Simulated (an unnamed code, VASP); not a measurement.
# The cost of calculations on PbCl2

The system is a slab of composition PbCl2. A run at the HSE06 level (3 atoms, 6×6×1 k mesh) finished in 89 s in the unnamed code, on one NVIDIA H100 GPU and 2 threads of an AMD EPYC 7R13 (Zen 3).

Cell: 3 atoms, edges of 4.356, 4.356 and 29.740 Å, angles of 90°, 90° and 120°. Single points with forces, stress and bands on a path, computed with the unnamed code. Settings: no spin polarisation.

| Method | Basis | k mesh | Gap (eV) | Largest force (eV/Å) | Wall time | Hardware | Notes |
| --- | --- | --- | --- | --- | --- | --- | --- |
| PBE | PAW, 420 eV | 12×12×1 | 3.06 | 0.107 | 8.4 s | 2 threads, AMD EPYC 7R13 (Zen 3) |  |
| r²SCAN | PAW, 500 eV | 12×12×1 | 3.48 | 0.000 | 14 s | 2 threads, AMD EPYC 7R13 (Zen 3) |  |
| HF | PAW, 420 eV | 6×6×1 | 9.85 | 0.347 | 47 s | 1 × NVIDIA H100 + 2 threads, AMD EPYC 7R13 (Zen 3) |  |
| HSE06 | PAW, 420 eV | 6×6×1 | 4.01 | 0.017 | 89 s | 1 × NVIDIA H100 + 2 threads, AMD EPYC 7R13 (Zen 3) |  |
| PBE0 | PAW, 420 eV | 6×6×1 | 4.72 | 0.023 | 65 s | 1 × NVIDIA H100 + 2 threads, AMD EPYC 7R13 (Zen 3) | also fields on a grid |

No ratio to PBE is drawn for r²SCAN, HSE06 or PBE0, since the runs differ in hardware or settings.

Another structure of this composition, at the start: 3 atoms, edges of 4.184, 4.184 and 30.183 Å, angles of 90°, 90° and 120°. Relaxations of the atoms and part of the cell, run with the unnamed code. Settings: a 6×6×1 k mesh; no spin polarisation. Each one ran with one NVIDIA H100 GPU and 2 threads of an AMD EPYC 7R13 (Zen 3).

| Method | Basis | Gap (eV) | Wall time |
| --- | --- | --- | --- |
| LDA | PAW, 420 eV | 3.25 | 12 s |
| r²SCAN | PAW, 500 eV | 3.78 | 13 s |

No cost ratio is given, since the runs differ in settings.

Cell: 3 atoms, edges of 4.356, 4.356 and 29.740 Å, angles of 90°, 90° and 120°. Single points with forces and stress, run with VASP 6.6.1. Settings: no spin polarisation.

| Method | Basis | k mesh | Gap (eV) | Largest force (eV/Å) |
| --- | --- | --- | --- | --- |
| PBE | PAW (Cl, Pb_d), 400 eV | 12×12×1 | 3.06 | 0.107 |
| r²SCAN | PAW (Cl, Pb_d), 440 eV | 6×6×1 | 3.49 | 0.004 |
| PBE0 | PAW (Cl, Pb_d), 400 eV | 6×6×1 | 4.73 | 0.021 |

The starting cell is the same as just above. Relaxation of the atoms and part of the cell, run with the unnamed code. Settings: plane waves to 420 eV with PAW; a 6×6×1 k mesh; no spin polarisation. HSE06 took 2.2 min on one NVIDIA H100 GPU and 2 threads of an AMD EPYC 7R13 (Zen 3). Result: gap 3.98 eV.

Each step of the PBE0 (VASP) run was launched with `mpirun -np 1 vasp_std > vasp.out`.

Times are wall-clock times, each measured once on a host shared with other jobs, which makes it rough. Other jobs may have used the GPU too. The unnamed code was a development build of December 2026, and later builds may differ in speed. Gaps lie between the cell's highest filled and lowest empty level on the k mesh. Results belong to these settings; their convergence is not shown here.
